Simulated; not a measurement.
BGeSiH7: results and run times by method

BGeSiH7 (SMILES [SiH2+][BH2-][GeH3]) has 10 atoms, and is taken here as neutral and with spin multiplicity 1. A run at the r²SCAN-D4/def2-SVP level (99 basis functions) finished in 1.1 s, on 2 threads of an Intel Xeon 6975P-C (Granite Rapids). Every run below took under ten seconds.

Neighbour distances include: B–Ge 2.09 Å, B–Si 1.92 Å, Ge–H 1.52 Å, Si–H 1.48 Å. Single points, computed with an electronic-structure code. Each run used 2 threads of an Intel Xeon 6975P-C (Granite Rapids).

Method     Basis                    Energy (hartree)  HOMO–LUMO gap (eV)  Wall time  Notes
r²SCAN-D4  def2-SVP (99 functions)  −2395.05465       3.30                1.1 s      no search from other starts
HF         STO-3G (39 functions)    −2365.74952       –                   0.16 s

No cost ratio is given, since the runs differ in settings.

The r²SCAN-D4/def2-SVP run was launched with:
    dft run input.yaml --threads 2 --pin off --max-ram 4350MiB --events-out events.jsonl --progress --plain --runs-dir runs

Each time is the wall time of a single run on a shared host, where other jobs can slow it. The program was a development build of December 2026, and later builds may differ in speed. Unless noted, its times include a search for a lower state from other starts. Results belong to these settings; their convergence is not shown here.
